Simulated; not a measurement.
# The cost of calculations on RbLaSiC4N8

The system is a crystal of composition RbLaSiC4N8. A run at the HSE06 level (15 atoms, 4×4×4 k mesh) needed 3.4 min, on one NVIDIA H100 GPU and 2 threads of an AMD EPYC 7R13 (Zen 3).

Cell: 15 atoms, space group I-4, edges of 6.932 Å, angles of 104.2°, 104.2° and 120.6°, 16.60 Å³ per atom. Single points with forces, stress and bands on a path, computed with an electronic-structure code. Settings: no spin polarisation. Each run used one NVIDIA H100 GPU and 2 threads of an AMD EPYC 7R13 (Zen 3).
- PBE (plane waves to 420 eV with PAW; 6×6×6 mesh): 31 s; gap 4.10 eV, pressure 2.7 GPa, largest force 0.799 eV/Å
- r²SCAN (plane waves to 500 eV with PAW; 6×6×6 mesh): 16 s; gap 4.66 eV, pressure 0.0 GPa, largest force 0.002 eV/Å
- HSE06 (plane waves to 420 eV with PAW; 4×4×4 mesh; also fields on a grid): 3.4 min; gap 5.64 eV, pressure −0.5 GPa, largest force 0.609 eV/Å
- PBE0 (plane waves to 420 eV with PAW; 4×4×4 mesh): 2.6 min; gap 6.39 eV, pressure −0.6 GPa, largest force 0.648 eV/Å

No ratio to PBE is drawn for r²SCAN, HSE06 or PBE0, since the runs differ in settings.

Starting cell: 15 atoms, space group I-4, edges of 7.042 Å, angles of 104.2°, 104.2° and 120.6°, 17.41 Å³ per atom. Relaxation of cell and atoms, run with an electronic-structure code. Further output: fields on a grid. Settings: plane waves to 500 eV with PAW; a 4×4×4 k mesh; no spin polarisation. r²SCAN took 84 s on one NVIDIA H100 GPU and 2 threads of an AMD EPYC 7R13 (Zen 3). Result: relaxed volume 16.60 Å³/atom, gap 4.66 eV.

Times are wall-clock times, each measured once on a host shared with other jobs, which makes it rough. Other jobs may have used the GPU too. The times of the program are those of a development build of December 2026. Gaps are read on the k mesh, which can miss the band edges. Results belong to these settings; their convergence is not shown here.
